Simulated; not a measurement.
# What HF and r²SCAN cost for AlGeSiHF2

AlGeSiHF2 (SMILES [F][Al-]1([F])[SiH]=[Ge+]1) has 6 atoms, and is taken here as neutral and with spin multiplicity 3, which need not be its ground state. A run at the r²SCAN-D4/def2-SVP level (101 basis functions) finished in 3.6 s, on 1 thread of an Intel Xeon 6975P-C (Granite Rapids). Every run below took under ten seconds.

Neighbour distances include: Ge–Si 2.35 Å, Al–Ge 2.49 Å, Al–Si 2.50 Å, Al–F 1.67 Å. Single points, run with an electronic-structure code. Settings: unrestricted. Each run used 1 thread of an Intel Xeon 6975P-C (Granite Rapids).

| Method | Basis | Energy (hartree) | Wall time | Notes |
| --- | --- | --- | --- | --- |
| r²SCAN-D4 | def2-SVP (101 functions) | −2808.57211 | 3.6 s | no search from other starts |
| HF | STO-3G (47 functions) | −2772.98033 | 2.0 s |  |

No ratio is drawn from the two times, since the runs differ in settings.

The r²SCAN-D4/def2-SVP run was launched with `dft run input.yaml --threads 1 --pin off --max-ram 2610MiB --events-out events.jsonl --progress --plain --runs-dir runs`.

Times are wall-clock times, each measured once on a host shared with other jobs, which makes it rough. The program was a development build of December 2026, and later builds may differ in speed. Unless noted, its times include a search for a lower state from other starts. Results belong to these settings; their convergence is not shown here.
